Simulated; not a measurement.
# How long does CCSD(T) take for Li8?

Li8 has 8 atoms, and is taken here as neutral and with spin multiplicity 1. A run at the CCSD(T)/def2-TZVPP level (152 basis functions) took 33 s, on 4 threads of an Arm Neoverse N1, building on an earlier run.

Neighbour distances: Li–Li 2.89 to 2.98 Å. Single points, run with an electronic-structure code. Settings: no search from other starts; started from an earlier run. Each one ran with 4 threads of an Arm Neoverse N1.

| Method | Basis | Energy (hartree) | Correlation energy (hartree) | HOMO–LUMO gap (eV) | Dipole (D) | Wall time | Notes |
| --- | --- | --- | --- | --- | --- | --- | --- |
| PBE | def2-TZVP (112 functions) | −59.96753 | – | 0.91 | 0.04 | 1.8 s | also forces |
| r²SCAN | def2-TZVP (112 functions) | −60.09588 | – | 1.05 | – | 3.9 s |  |
| PBE0 | def2-TZVP (112 functions) | −59.99704 | – | 1.83 | – | 2.0 s |  |
| r²SCAN0 | def2-TZVP (112 functions) | −60.08995 | – | 1.87 | – | 3.6 s |  |
| B2PLYP | def2-TZVP (112 functions) | −60.06495 | – | – | – | 2.5 s | no frozen orbitals |
| CCSD(T) | def2-TZVPP (152 functions) | −60.01340 | −0.45922 | – | – | 33 s | no frozen orbitals |

No ratio to PBE/def2-TZVP is drawn for the higher levels, since the runs differ in settings.

The CCSD(T)/def2-TZVPP run was launched with `dft run in.yaml --threads 4 --pin off --events-out ev --progress --plain --max-ram 3916MiB`.

Each time is the wall time of a single run on a host shared with other jobs, which makes it rough. The times of the program are those of a development build of December 2026. The results hold for the settings shown, and need not be converged.
